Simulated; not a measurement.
What LDA and CCSD(T) cost for C7H10N2

C7H10N2 (SMILES CC(C)(C)C(C#N)C#N) has 19 atoms, and is taken here as neutral and with spin multiplicity 1. A run at the CCSD(T)/def2-TZVPP level (419 basis functions) took 22 s, on one NVIDIA H100 GPU and 2 threads of an AMD EPYC 7R13 (Zen 3).

Neighbour distances: C–N 1.15 Å, C–C 1.46 to 1.56 Å, C–H 1.09 to 1.10 Å. Single points, run with an electronic-structure code. Each run used one NVIDIA H100 GPU and 2 threads of an AMD EPYC 7R13 (Zen 3).

Method        Basis                       Energy (hartree)  Correlation energy (hartree)  HOMO–LUMO gap (eV)  Dipole (D)  Wall time  Notes
LDA           def2-TZVPP (419 functions)  −378.94340        –                             6.78                –           3.5 s
BLYP-D4       def2-TZVPP (419 functions)  −382.25978        –                             6.89                –           3.3 s
B97M-V        def2-TZVPP (419 functions)  −382.37873        –                             7.53                –           3.4 s
r²SCAN-D4     def2-TZVPP (419 functions)  −382.15769        –                             7.35                4.73        3.6 s      also forces
CAM-B3LYP-D4  def2-TZVPP (419 functions)  −382.19243        –                             11.76               –           5.5 s
HSE06-D4      def2-TZVPP (419 functions)  −381.90829        –                             8.49                –           4.1 s
PBE0-D4       def2-TZVPP (419 functions)  −381.93136        –                             9.28                –           2.7 s
PBE-QIDH      def2-TZVPP (419 functions)  −381.86638        –                             –                   –           5.5 s      9 frozen orbitals
MP2           def2-QZVPP (813 functions)  −381.57751        −1.63953                      –                   –           17 s       9 frozen orbitals
RPA@PBE       def2-TZVPP (419 functions)  −382.29901        −2.46061                      –                   –           6.0 s      9 frozen orbitals
CCSD(T)       def2-TZVPP (419 functions)  −381.58328        −1.66124                      –                   –           22 s       9 frozen orbitals

No ratio to LDA/def2-TZVPP is drawn for the higher levels, because of different settings or a GPU on a shared host.

The CCSD(T)/def2-TZVPP run was launched with:
    dft run in.yaml --threads 2 --pin off --events-out ev --progress --plain --max-ram 32768MiB --backend cuda --devices 0, --max-vram 18GiB

Times are wall-clock times, each measured once on a shared host, where other jobs can slow it. Other jobs may have used the GPU too. The program was a development build of December 2026, and later builds may differ in speed. Unless noted, its times include a search for a lower state from other starts. The results hold for the settings shown, and need not be converged.
